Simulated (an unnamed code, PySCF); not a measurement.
# Timings for B5: PBE, MP2 and more

B5 (SMILES [B][B][B][B][B]) has 5 atoms, and is taken here as neutral and with spin multiplicity 2. A run at the MP2/def2-QZVPP level (285 basis functions) finished in 6.7 min in the unnamed code, on 4 threads of an AMD EPYC 7R43 (Zen 3).

Neighbour distances: B–B 1.53 to 1.57 Å. Single points, computed with the unnamed code. Settings: unrestricted. Hardware for each run: 4 threads of an AMD EPYC 7R43 (Zen 3).

| Method | Basis | Energy (hartree) | Correlation energy (hartree) | Dipole (D) | Wall time | Notes |
| --- | --- | --- | --- | --- | --- | --- |
| LDA | def2-TZVPP (155 functions) | −122.45843 | – | – | 9.5 s |  |
| revPBE-D4 | def2-TZVPP (155 functions) | −123.86633 | – | – | 32 s |  |
| B97M-V | def2-TZVPP (155 functions) | −123.93947 | – | – | 7.3 min |  |
| r²SCAN-D4 | def2-TZVPP (155 functions) | −123.79853 | – | 0.10 | 2.0 min | also forces |
| HSE06-D4 | def2-TZVPP (155 functions) | −123.67984 | – | – | 61 s |  |
| PBE0-D4 | def2-TZVPP (155 functions) | −123.68778 | – | – | 40 s |  |
| ωB97X-V | def2-TZVPP (155 functions) | −123.80220 | – | – | 7.8 min |  |
| PBE-QIDH | def2-TZVPP (155 functions) | −123.62721 | – | – | 2.8 min | 5 frozen orbitals |
| MP2 | def2-QZVPP (285 functions) | −123.43777 | −0.32147 | – | 6.7 min | 5 frozen orbitals |

No ratio to LDA/def2-TZVPP is drawn for the higher levels, because of different settings or searches for a lower state. ⟨S²⟩ of the unrestricted determinant reaches 3.45, against 0.75 for a pure spin state.

Another geometry was used too. Neighbour distances: B–B 1.43 to 1.52 Å. Single points, run with PySCF 2.14.0. Settings: aug-cc-pVDZ (115 functions); unrestricted. Hardware for each run: 1 thread of an AMD EPYC 9B45 (Zen 5).

| Method | Energy (hartree) | Dipole (D) | Notes |
| --- | --- | --- | --- |
| PBE | −123.62400 | 0.30 |  |
| r²SCAN | −123.75031 | 0.21 |  |
| B3LYP | −123.83490 | 0.30 |  |
| B2PLYP | −123.72912 | – | 5 frozen orbitals |

⟨S²⟩ of the unrestricted determinant reaches 2.57, against 0.75 for a pure spin state.

The MP2/def2-QZVPP run was launched with `dft run in.yaml --threads 4 --pin off --events-out ev --progress --plain --max-ram 10444MiB`.

Times are wall-clock times, each measured once on a host shared with other jobs, which makes it rough. The times of the unnamed code are those of a development build of December 2026. Unless noted, its times include a search for a lower state from other starts. The results hold for the settings shown, and need not be converged.
